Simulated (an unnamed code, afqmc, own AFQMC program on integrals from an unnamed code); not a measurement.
# What PBE and CCSD(T) cost for B2H

B2H has 3 atoms, and is taken here with a charge of +1 and with spin multiplicity 3, which need not be its ground state. A run at the CCSD(T)/def2-QZVPP level (144 basis functions) finished in 4.8 s in the unnamed code, on 4 threads of an Arm Neoverse V2.

Neighbour distances: B–B 1.52 Å, B–H 1.18 Å. Single points, computed with the unnamed code.

| Method | Basis | Energy (hartree) | Correlation energy (hartree) | Wall time | Hardware | Notes |
| --- | --- | --- | --- | --- | --- | --- |
| PBE | 6-31G (20 functions) | −49.64086 | – | 1.0 s | 1 thread, Arm Neoverse V2 | unrestricted |
| r²SCAN | 6-31G (20 functions) | −49.69663 | – | 2.1 s | 1 thread, Arm Neoverse V2 | unrestricted |
| HF | 6-31G (20 functions) | −49.46047 | – | 0.09 s | 1 thread, Arm Neoverse V2 | unrestricted |
| HSE06 | 6-31G (20 functions) | −49.65314 | – | 1.3 s | 1 thread, Arm Neoverse V2 | unrestricted |
| PBE0 | 6-31G (20 functions) | −49.65681 | – | 0.99 s | 1 thread, Arm Neoverse V2 | unrestricted |
| ωB97M-V | 6-31G (20 functions) | −49.70401 | – | 1.4 s | 1 thread, Arm Neoverse V2 | unrestricted |
| B2PLYP | 6-31G (20 functions) | −49.66311 | – | 0.45 s | 1 thread, Arm Neoverse V2 | 2 frozen orbitals; unrestricted |
| MP2 | 6-31G (20 functions) | −49.51104 | −0.05056 | 0.12 s | 1 thread, Arm Neoverse V2 | no frozen orbitals; unrestricted |
| RPA@PBE | 6-31G (20 functions) | −49.58866 | −0.13509 | 1.5 s | 1 thread, Arm Neoverse V2 | 2 frozen orbitals; unrestricted |
| CCSD(T) | 6-31G (20 functions) | −49.52974 | −0.06927 | 0.30 s | 1 thread, Arm Neoverse V2 | 2 frozen orbitals; unrestricted |
| CCSD(T) | def2-TZVPP (76 functions) | −49.61305 | −0.12337 | 7.0 s | 1 × NVIDIA H100 + 1 thread, AMD EPYC 7R13 (Zen 3) | 2 frozen orbitals; unrestricted |
| CCSD(T) | def2-QZVPP (144 functions) | −49.62145 | −0.12975 | 4.8 s | 4 threads, Arm Neoverse V2 | 2 frozen orbitals; unrestricted |
| CCSDT | 6-31G (20 functions) | −49.53031 | −0.07022 | 0.78 s | 1 thread, Arm Neoverse V2 | 2 frozen orbitals; restricted open-shell |
| CCSDT(Q) | 6-31G (20 functions) | −49.53036 | −0.06989 | 1.3 s | 1 thread, Arm Neoverse V2 | 2 frozen orbitals; unrestricted |
| CCSDTQ | 6-31G (20 functions) | −49.53037 | −0.06990 | 7.0 s | 1 thread, Arm Neoverse V2 | 2 frozen orbitals; unrestricted |
| full CI | 6-31G (20 functions) | −49.53037 | – | 1.1 s | 1 thread, Arm Neoverse V2 | 2 frozen orbitals; restricted open-shell |

No ratio to PBE/6-31G is drawn for the higher levels, because of different hardware or settings or searches for a lower state. CCSDTQ/6-31G lies 0.63 millihartree below CCSD(T)/6-31G.

The geometry is the same as above. Single point, computed with afqmc (an in-house AFQMC program). Settings: cc-pVDZ (33 functions); unrestricted; 6 correlated electrons; integrals made beforehand. AFQMC/CISD (phaseless, with the CISD trial state; statistical error 0.07 millihartree) result: energy −49.58144 hartree.

The CCSD(T)/def2-QZVPP run was launched with `dft run in.yaml --threads 4 --pin off --events-out ev --progress --plain --max-ram 9574MiB`.

Times are wall-clock times, each measured once on a host shared with other jobs, which makes it rough. Other jobs may have used the GPU too. The unnamed code was a development build of December 2026, and later builds may differ in speed. Unless noted, its times include a search for a lower state from other starts. Results belong to these settings; their convergence is not shown here.
